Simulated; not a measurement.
# HfNi2Zn: results and run times by method

The system is a crystal of composition HfNi2Zn. A relaxation of cell and atoms at the r²SCAN level (4 atoms, 14×14×14 k mesh) needed 3.0 min, on 1 thread of an Arm Neoverse V1. Every run below took under five minutes.

Starting cell: 4 atoms, space group Fm-3m, edges of 4.298 Å, angles of 60°, 14.04 Å³ per atom. Relaxations of cell and atoms, computed with an electronic-structure code. Settings: a 14×14×14 k mesh; no spin polarisation. Hardware for each run: 1 thread of an Arm Neoverse V1.

| Method | Basis | Relaxed volume (Å³/atom) | Gap (eV) | Wall time |
| --- | --- | --- | --- | --- |
| PBE | PAW, 420 eV | 14.02 | none | 45 s |
| r²SCAN | PAW, 500 eV | 13.57 | none | 3.0 min |

No ratio is drawn from the two times, since the runs differ in settings.

The r²SCAN run was launched with `dft run input.yaml --threads 1 --pin off --max-ram 2560MiB --backend cpu --events-out ev --progress --plain --runs-dir out`.

Each time is the wall time of a single run on a shared host, where other jobs can slow it. The times of the program are those of a development build of December 2026. Results belong to these settings; their convergence is not shown here.
